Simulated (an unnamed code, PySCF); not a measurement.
C4H3Cl: results and run times by method

C4H3Cl (SMILES ClC=C1C=C1) has 8 atoms, and is taken here as neutral and with spin multiplicity 1. A run at the CCSD(T)/def2-TZVPP level (208 basis functions) needed 78 s in the unnamed code, on 2 threads of an Arm Neoverse V2.

Neighbour distances: C–Cl 1.73 Å, C–C 1.31 to 1.43 Å, C–H 1.08 Å. Single points, computed with the unnamed code. Each one ran with 2 threads of an Arm Neoverse V2.

Method     Basis                       Energy (hartree)  Correlation energy (hartree)  HOMO–LUMO gap (eV)  Dipole (D)  Wall time  Notes
LDA        def2-TZVPP (208 functions)  −611.46249        –                             2.85                –           1.2 s
revPBE-D4  def2-TZVPP (208 functions)  −614.27419        –                             2.95                –           2.0 s
B97M-V     def2-TZVPP (208 functions)  −614.26274        –                             3.43                –           8.5 s
r²SCAN-D4  def2-TZVPP (208 functions)  −614.25108        –                             3.31                3.67        4.8 s      also forces
HSE06-D4   def2-TZVPP (208 functions)  −614.02372        –                             4.28                –           2.9 s
PBE0-D4    def2-TZVPP (208 functions)  −614.04065        –                             5.07                –           2.6 s
ωB97X-V    def2-TZVPP (208 functions)  −614.25874        –                             9.61                –           7.5 s
PBE-QIDH   def2-TZVPP (208 functions)  −613.91907        –                             –                   –           5.0 s      9 frozen orbitals
MP2        def2-QZVPP (388 functions)  −613.53880        −0.86052                      –                   –           18 s       9 frozen orbitals
RPA@PBE    def2-TZVPP (208 functions)  −613.89955        −1.28768                      –                   –           4.8 s      9 frozen orbitals
CCSD(T)    def2-TZVPP (208 functions)  −613.53536        −0.87638                      –                   –           78 s       9 frozen orbitals

With matching settings and hardware, PBE-QIDH/def2-TZVPP took about 4.0 times as long as LDA/def2-TZVPP, RPA@PBE/def2-TZVPP about 3.8 times and CCSD(T)/def2-TZVPP about 62 times. No ratio to LDA/def2-TZVPP is drawn for r²SCAN-D4/def2-TZVPP or MP2/def2-QZVPP, since the runs differ in settings.

Neighbour distances: C–Cl 1.73 Å, C–C 1.31 to 1.43 Å, C–H 1.08 Å. Single points, computed with PySCF 2.14.0. Each run used 1 thread of an Arm Neoverse V2.

Method  Basis                        Energy (hartree)  HOMO–LUMO gap (eV)  Dipole (D)  Notes
SVWN5   ANO-RCC-VDZP (89 functions)  −612.91808        2.94                3.60        sfX2C
TPSS    aug-cc-pVDZ (146 functions)  −614.37796        3.13                3.62        also forces
HF      def2-SVP (89 functions)      −612.32783        11.56               3.94        also forces
PBE0    def2-SVP (89 functions)      −613.70881        5.13                3.47        also forces

The CCSD(T)/def2-TZVPP run was launched with:
    dft run in.yaml --threads 2 --pin off --events-out ev --progress --plain --max-ram 4352MiB

Each time is the wall time of a single run on a shared host, where other jobs can slow it. The unnamed code was a development build of December 2026, and later builds may differ in speed. Unless noted, its times include a search for a lower state from other starts. Results belong to these settings; their convergence is not shown here.
